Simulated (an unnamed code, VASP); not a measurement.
BeH2: results and run times by method

The system is a crystal of composition BeH2. A relaxation of cell and atoms at the r²SCAN+rVV10 level (6 atoms, 6×6×10 k mesh) took 4.8 min in VASP, with 1 MPI rank on an AMD EPYC (Zen 5).

Starting cell: 6 atoms, space group P4_2/mnm, edges of 3.808, 3.808 and 2.302 Å, angles of 90°, 5.56 Å³ per atom. Relaxation of cell and atoms, computed with VASP 6.6.1. Settings: plane waves to 660 eV with PAW (Be, H); a 6×6×10 k mesh; no spin polarisation. r²SCAN+rVV10 took 4.8 min with 1 MPI rank on an AMD EPYC (Zen 5). Result: relaxed volume 5.61 Å³/atom, gap 3.99 eV.

The time of r²SCAN+rVV10 includes a first relaxation with PBE, which took 28 s.

Starting cell: 6 atoms, space group P4_2/mnm, edges of 3.797, 3.797 and 2.554 Å, angles of 90°, 6.14 Å³ per atom. Relaxation of cell and atoms, computed with the unnamed code. Settings: plane waves to 420 eV with PAW; a 3×3×5 k mesh; no spin polarisation. PBE result: relaxed volume 5.65 Å³/atom, gap 3.99 eV.

Each step of the r²SCAN+rVV10 run was launched with:
    mpirun -np 1 vasp_std > vasp.out

Each time is the wall time of a single run on a shared host, where other jobs can slow it. The unnamed code was a development build of December 2026. Gaps are read on the k mesh, which can miss the band edges. Results belong to these settings; their convergence is not shown here.
